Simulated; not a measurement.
# What PBE and PBE0 cost for CH8InN

CH8InN has 11 atoms, and is taken here as neutral and with spin multiplicity 3, which need not be its ground state. A run at the PBE0-D4/def2-TZVP level (160 basis functions) needed 28 s, on 4 threads of an Intel Xeon at 2.5 GHz. Every run below took under a minute.

Neighbour distances include: In–N 2.39 Å, C–N 1.46 Å, In–H 1.74 Å, N–H 1.02 Å. Single points, run with an electronic-structure code. Settings: def2-TZVP (160 functions); unrestricted; no search from other starts; core potential. Each run used 4 threads of an Intel Xeon at 2.5 GHz.
- PBE-D4 (started from an earlier run): 13 s; energy −287.49106 hartree
- r²SCAN-D4 (started from an earlier run): 22 s; energy −287.62618 hartree
- PBE0-D4: 28 s; energy −287.49526 hartree

No ratio to PBE-D4 is drawn for r²SCAN-D4 or PBE0-D4, because of different settings or a start from an earlier run.

The PBE0-D4 run was launched with `dft run in.yaml --threads 4 --pin off --events-out ev --progress --plain --max-ram 3916MiB`.

Each time is the wall time of a single run on a shared host, where other jobs can slow it. The times of the program are those of a development build of December 2026. Results belong to these settings; their convergence is not shown here.
